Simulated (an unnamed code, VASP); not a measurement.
# LiTaF6 at 2 levels of theory: results, times and hardware

The system is a crystal of composition LiTaF6. A relaxation of cell and atoms at the r²SCAN+rVV10 level (8 atoms, 8×8×2 k mesh) finished in 1.9 min in the unnamed code, on 4 threads of an AMD EPYC 7R43 (Zen 3).

Starting cell: 8 atoms, space group P4/mmm, edges of 3.326, 3.326 and 10.704 Å, angles of 90°, 14.80 Å³ per atom. Relaxation of cell and atoms, computed with the unnamed code. Further output: fields on a grid. Settings: plane waves to 500 eV with PAW; an 8×8×2 k mesh; no spin polarisation. r²SCAN+rVV10 took 1.9 min on 4 threads of an AMD EPYC 7R43 (Zen 3). Result: relaxed volume 11.46 Å³/atom, gap 0.22 eV.

The cell is the same as at the start above. Single point with forces and stress, computed with VASP 6.6.1. Settings: plane waves to 750 eV with PAW (F, Li_sv, Ta_pv); a 6×6×4 k mesh; no spin polarisation; PBEsol. Result: gap 0.11 eV, pressure 0.2 GPa, largest force 0.048 eV/Å.

The r²SCAN+rVV10 run was launched with `dft run input.yaml --threads 4 --pin off --max-ram 4608MiB --backend cpu --events-out ev --progress --plain --runs-dir out`.

Each time is the wall time of a single run on a host shared with other jobs, which makes it rough. The unnamed code was a development build of December 2026, and later builds may differ in speed. Gaps are read on the k mesh, which can miss the band edges. Results belong to these settings; their convergence is not shown here.
